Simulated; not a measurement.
What PBE and CCSD(T) cost for Li3H5

Li3H5 has 8 atoms, and is taken here with a charge of +1 and with spin multiplicity 2. A run at the CCSD(T)/def2-TZVPP level (127 basis functions) took 15 s, on 4 threads of an Intel Xeon at 2.5 GHz, building on an earlier run. Every run below took under a minute.

Neighbour distances: Li–Li 2.98 Å, Li–H 1.65 to 1.72 Å, H–H 0.75 Å. No bond of normal length joins LiH2, Li2H and H2, which come within 2.05 Å. Single points, computed with an electronic-structure code. Settings: unrestricted; no search from other starts; started from an earlier run. Hardware for each run: 4 threads of an Intel Xeon at 2.5 GHz.

Method     Basis                       Energy (hartree)  Correlation energy (hartree)  Wall time  Notes
PBE-D4     def2-TZVP (72 functions)    −25.19869         –                             1.5 s      also forces
r²SCAN-D4  def2-TZVP (72 functions)    −25.26607         –                             2.4 s
BHLYP-D4   def2-TZVP (72 functions)    −25.27600         –                             1.6 s
LC-ωPBE    def2-TZVP (72 functions)    −25.24981         –                             1.9 s
PBE0-D4    def2-TZVP (72 functions)    −25.21652         –                             1.5 s
CCSD(T)    def2-TZVPP (127 functions)  −25.23081         −0.23506                      15 s       no frozen orbitals

No ratio to PBE-D4/def2-TZVP is drawn for the higher levels, since the runs differ in settings.

The CCSD(T)/def2-TZVPP run was launched with:
    dft run in.yaml --threads 4 --pin off --events-out ev --progress --plain --max-ram 3916MiB

Each time is the wall time of a single run on a host shared with other jobs, which makes it rough. The program was a development build of December 2026, and later builds may differ in speed. Results belong to these settings; their convergence is not shown here.
